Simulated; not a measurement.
# NbSi11O24: results and run times by method

The system is a supercell of composition NbSi11O24 with a charge of −1 per cell. A run at the HSE06 level (36 atoms, 1×1×1 shifted k mesh) took 32 s, on 8 threads of an Intel Xeon Platinum 8259CL (Cascade Lake), building on an earlier run. Every run below took under a minute.

Cell: 36 atoms, edges of 7.454, 7.454 and 10.042 Å, angles of 70.3°, 70.3° and 71.4°, 13.36 Å³ per atom. Single points with forces, computed with an electronic-structure code. Settings: a 1×1×1 shifted k mesh; no spin polarisation. Hardware for each run: 8 threads of an Intel Xeon Platinum 8259CL (Cascade Lake).
- PBE (plane waves to 550 eV with PAW (an earlier set)): 5.0 s; gap 1.12 eV, largest force 0.034 eV/Å
- r²SCAN (plane waves to 500 eV with PAW (an earlier set)): 6.5 s; gap 1.51 eV, largest force 0.507 eV/Å
- HSE06 (plane waves to 420 eV with PAW (an earlier set); started from an earlier run; also populations and analysis of states): 32 s; gap 2.57 eV, largest force 0.655 eV/Å

No ratio to PBE is drawn for r²SCAN or HSE06, since the runs differ in settings.

The HSE06 run was launched with `dft run input.yaml --threads 8 --pin off --max-ram 19783MiB --backend cpu --events-out ev --progress --plain --runs-dir out`.

Each time is the wall time of a single run on a host shared with other jobs, which makes it rough. The program was a development build of December 2026, and later builds may differ in speed. Gaps lie between the cell's highest filled and lowest empty level on the k mesh. The 1×1×1 mesh is coarse, and a denser one would cost more. The results hold for the settings shown, and need not be converged.
